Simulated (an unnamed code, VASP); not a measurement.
# How long does r²SCAN take for AgCu2F3?

The system is a crystal of composition AgCu2F3. A relaxation of cell and atoms at the r²SCAN+rVV10 level (6 atoms, 12×12×4 k mesh) finished in 1.9 h in VASP, with 1 MPI rank on an Intel Xeon.

Starting cell: 6 atoms, space group P-3m1, edges of 2.939, 2.939 and 9.633 Å, angles of 90°, 90° and 120°, 12.01 Å³ per atom. Relaxation of cell and atoms, computed with VASP 6.6.1. Settings: plane waves to 600 eV with PAW (Ag, Cu, F); a 12×12×4 k mesh; no spin polarisation. r²SCAN+rVV10 took 1.9 h with 1 MPI rank on an Intel Xeon. Result: relaxed volume 11.90 Å³/atom, no gap.

The time of r²SCAN+rVV10 includes a first step with PBE, which took 2.5 min.

Starting cell: 12 atoms, space group P1, edges of 2.946, 5.947 and 9.658 Å, angles of 89.3°, 90.2° and 121.5°, 12.02 Å³ per atom. Relaxation of cell and atoms, computed with the unnamed code. Settings: plane waves to 420 eV with PAW; an 8×8×2 k mesh; no spin polarisation; PBEsol. Result: relaxed volume 12.36 Å³/atom, no gap.

Each step of the r²SCAN+rVV10 run was launched with `mpirun -np 1 vasp_std > vasp.out`.

Each time is the wall time of a single run on a shared host, where other jobs can slow it. The unnamed code was a development build of December 2026. The results hold for the settings shown, and need not be converged.
